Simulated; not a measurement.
# How long does r²SCAN take for ZnHO4I?

The system is a crystal of composition ZnHO4I. A run at the r²SCAN level (14 atoms, 5×5×4 k mesh) finished in 2.8 min, on 1 thread of an Intel Xeon at 2.5 GHz (Skylake/Cascade Lake).

Cell: 14 atoms, space group Cc, edges of 6.087, 6.087 and 6.331 Å, angles of 90°, 90° and 134.8°, 11.88 Å³ per atom. Single points with forces, stress, populations and field gradients, run with an electronic-structure code. Settings: a 5×5×4 k mesh. Hardware for each run: 1 thread of an Intel Xeon at 2.5 GHz (Skylake/Cascade Lake).

| Method | Basis | Gap (eV) | Pressure (GPa) | Largest force (eV/Å) | Wall time | Notes |
| --- | --- | --- | --- | --- | --- | --- |
| PBE+SOC | fully relativistic PAW, 420 eV | 3.27 | 7.1 | 0.030 | 14 min | noncollinear spin; also fields on a grid |
| r²SCAN | PAW, 500 eV | 3.82 | 1.6 | 1.005 | 2.8 min | no spin polarisation |

No ratio is drawn from the two times, since the runs differ in settings.

The r²SCAN run was launched with `dft run input.yaml --threads 1 --pin off --max-ram 3072MiB --backend cpu --events-out ev --progress --plain --runs-dir out`.

Times are wall-clock times, each measured once on a shared host, where other jobs can slow it. The program was a development build of December 2026, and later builds may differ in speed. With spin, its times can include a search for a lower state. Gaps are read on the k mesh, which can miss the band edges. The results hold for the settings shown, and need not be converged.
